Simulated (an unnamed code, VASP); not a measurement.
# V8 at 2 levels of theory: results, times and hardware

The system is a slab of composition V8. A run at the r²SCAN+rVV10 level (8 atoms, 14×10×1 k mesh) finished in 57 s in the unnamed code, on 4 threads of an AMD EPYC 9R45 (Zen 5).

Cell: 8 atoms, edges of 3.081, 4.357 and 28.006 Å, angles of 90°. Single point with forces, stress and fields on a grid, computed with VASP 6.6.1. Settings: plane waves to 400 eV with PAW (V_sv); a 12×8×1 k mesh; no spin polarisation; PBEsol, with 1 MPI rank on an Intel Xeon. Result: no gap, largest force 1.415 eV/Å.

The forces show that the atoms are well away from equilibrium.

Another structure of this composition: 8 atoms, edges of 3.078, 4.353 and 28.034 Å, angles of 90°. Single point with forces, computed with the unnamed code. Settings: plane waves to 500 eV with PAW (an earlier set); a 14×10×1 k mesh; no spin polarisation. r²SCAN+rVV10 took 57 s on 4 threads of an AMD EPYC 9R45 (Zen 5). Result: no gap, largest force 1.225 eV/Å.

The forces show that the atoms are well away from equilibrium.

The r²SCAN+rVV10 run was launched with `dft run input.yaml --threads 4 --pin off --max-ram 11264MiB --backend cpu --events-out ev --progress --plain --runs-dir out`.

Each time is the wall time of a single run on a host shared with other jobs, which makes it rough. The times of the unnamed code are those of a development build of December 2026. The results hold for the settings shown, and need not be converged.
